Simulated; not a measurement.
# Cs2La3Cd3 at 2 levels of theory: results, times and hardware

The system is a crystal of composition Cs2La3Cd3. A run at the r²SCAN level (8 atoms, 8×8×2 k mesh) needed 59 s, on 1 thread of an Intel Xeon 6975P-C (Granite Rapids). Every run below took under five minutes.

Cell: 8 atoms, space group P4/mmm, edges of 4.108, 4.108 and 20.116 Å, angles of 90°, 42.42 Å³ per atom. Single points with forces and stress, run with an electronic-structure code. Settings: no spin polarisation. Hardware for each run: 1 thread of an Intel Xeon 6975P-C (Granite Rapids).
- PBE (plane waves to 420 eV with PAW; 6×6×1 mesh): 11 s; no gap, pressure 0.1 GPa, largest force 0.018 eV/Å
- r²SCAN (plane waves to 500 eV with PAW; 8×8×2 mesh): 59 s; no gap, pressure −0.3 GPa, largest force 0.236 eV/Å

No ratio is drawn from the two times, since the runs differ in settings.

The r²SCAN run was launched with `dft run input.yaml --threads 1 --pin off --max-ram 2560MiB --backend cpu --events-out ev --progress --plain --runs-dir out`.

Times are wall-clock times, each measured once on a host shared with other jobs, which makes it rough. The program was a development build of December 2026, and later builds may differ in speed. The results hold for the settings shown, and need not be converged.
